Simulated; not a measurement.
# What r²SCAN and CCSD(T) cost for BGeH5Te

BGeH5Te (SMILES [BH2-]1[GeH2][TeH+]1) has 8 atoms, and is taken here as neutral and with spin multiplicity 1. A run at the CCSD(T)/def2-TZVP level (159 basis functions) finished in 68 s, on 2 threads of an Intel Xeon at 2.7 GHz. Every run below took under five minutes.

Neighbour distances include: Ge–Te 2.73 Å, B–Te 2.38 Å, B–Ge 2.04 Å, Te–H 1.68 Å. Single points, run with an electronic-structure code. Settings: core potential. Each run used 2 threads of an Intel Xeon at 2.7 GHz.
- PBE0 (def2-TZVPD, 195 functions; also forces): 7.5 s; energy −2372.59407 hartree, HOMO–LUMO gap 5.48 eV, dipole 1.30 D
- CCSD(T) (def2-TZVP, 159 functions; 14 frozen orbitals): 68 s; energy −2370.81643 hartree, correlation energy −0.86756 hartree

No cost ratio is given, since the runs differ in settings.

Another geometry was used too. Neighbour distances include: Ge–Te 2.70 Å, B–Te 2.22 Å, B–Ge 2.07 Å, Te–H 1.64 Å. Single point, computed with an electronic-structure code. Settings: def2-SVP (97 functions); no search from other starts; core potential. r²SCAN-D4 took 1.5 s on 2 threads of an Intel Xeon at 2.7 GHz. Result: energy −2372.65557 hartree.

The CCSD(T)/def2-TZVP run was launched with `dft run input.yaml --threads 2 --pin off --max-ram 4350MiB --events-out events.jsonl --progress --plain --runs-dir runs`.

Each time is the wall time of a single run on a host shared with other jobs, which makes it rough. The times of the program are those of a development build of December 2026. Unless noted, its times include a search for a lower state from other starts. The results hold for the settings shown, and need not be converged.
